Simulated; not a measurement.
The cost of calculations on C2H5LiN

C2H5LiN has 9 atoms, and is taken here with a charge of +1 and with spin multiplicity 1. A run at the CCSD(T)/def2-TZVPP level (182 basis functions) finished in 29 s, on 2 threads of an AMD EPYC 9R14 (Zen 4).

Neighbour distances include: C–N 1.29 Å, C–C 1.48 Å, Li–C 2.07 Å, N–H 1.01 to 1.02 Å. Single points, run with an electronic-structure code. Settings: def2-TZVPP (182 functions). Each one ran with 2 threads of an AMD EPYC 9R14 (Zen 4).

Method     Energy (hartree)  Correlation energy (hartree)  HOMO–LUMO gap (eV)  Wall time  Notes
PBE-D4     −141.12314        –                             –                   1.2 s
r²SCAN-D4  −141.23393        –                             –                   2.3 s
B3LYP-D4   −141.33934        –                             –                   1.8 s
PBE0-D4    −141.14138        –                             6.59                1.6 s
ωB97M-V    −141.24867        –                             –                   4.8 s
CCSD(T)    −141.02258        −0.62157                      –                   29 s       3 frozen orbitals

With matching settings and hardware, r²SCAN-D4 took about 1.9 times as long as PBE-D4, ωB97M-V about 4.0 times and CCSD(T) about 24 times.

The CCSD(T) run was launched with:
    dft run in.yaml --threads 2 --pin off --events-out ev --progress --plain --max-ram 4352MiB

Times are wall-clock times, each measured once on a host shared with other jobs, which makes it rough. The times of the program are those of a development build of December 2026. Unless noted, its times include a search for a lower state from other starts. Results belong to these settings; their convergence is not shown here.
